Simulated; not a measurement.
# What HF and r²SCAN cost for AlSiHSeO

AlSiHSeO (SMILES [OH][Al+][Si-]=[Se]) has 5 atoms, and is taken here as neutral and with spin multiplicity 1. A run at the r²SCAN-D4/def2-SVP level (87 basis functions) needed 1.6 s, on 2 threads of an AMD EPYC 7R43 (Zen 3). Every run below took under ten seconds.

Neighbour distances: Si–Se 2.16 Å, Al–Si 2.46 Å, Al–O 1.65 Å, O–H 0.95 Å. Single points, computed with an electronic-structure code. Hardware for each run: 2 threads of an AMD EPYC 7R43 (Zen 3).

| Method | Basis | Energy (hartree) | HOMO–LUMO gap (eV) | Wall time | Notes |
| --- | --- | --- | --- | --- | --- |
| r²SCAN-D4 | def2-SVP (87 functions) | −3008.72000 | 1.17 | 1.6 s | no search from other starts |
| HF | STO-3G (42 functions) | −2972.55345 | – | 0.24 s |  |

No ratio is drawn from the two times, since the runs differ in settings.

The r²SCAN-D4/def2-SVP run was launched with `dft run input.yaml --threads 2 --pin off --max-ram 4350MiB --events-out events.jsonl --progress --plain --runs-dir runs`.

Times are wall-clock times, each measured once on a shared host, where other jobs can slow it. The program was a development build of December 2026, and later builds may differ in speed. Unless noted, its times include a search for a lower state from other starts. The results hold for the settings shown, and need not be converged.
